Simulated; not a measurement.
What HF and r²SCAN cost for C4H6BNO

C4H6BNO (SMILES NC1=CC(O)=CB1) has 13 atoms, and is taken here as neutral and with spin multiplicity 1. A run at the r²SCAN-D4/def2-SVP level (128 basis functions) took 1.5 s, on 2 threads of an Intel Xeon 6975P-C (Granite Rapids). Every run below took under ten seconds.

Neighbour distances include: C–O 1.34 Å, C–N 1.35 Å, C–C 1.35 to 1.45 Å, B–C 1.50 to 1.63 Å. Single points, run with an electronic-structure code. Each run used 2 threads of an Intel Xeon 6975P-C (Granite Rapids).

Method     Basis                     Energy (hartree)  HOMO–LUMO gap (eV)  Wall time  Notes
r²SCAN-D4  def2-SVP (128 functions)  −310.41831        1.71                1.5 s      no search from other starts
HF         STO-3G (41 functions)     −304.98872        –                   0.18 s

No cost ratio is given, since the runs differ in settings.

The r²SCAN-D4/def2-SVP run was launched with:
    dft run input.yaml --threads 2 --pin off --max-ram 5220MiB --events-out events.jsonl --progress --plain --runs-dir runs

Each time is the wall time of a single run on a shared host, where other jobs can slow it. The program was a development build of December 2026, and later builds may differ in speed. Unless noted, its times include a search for a lower state from other starts. The results hold for the settings shown, and need not be converged.
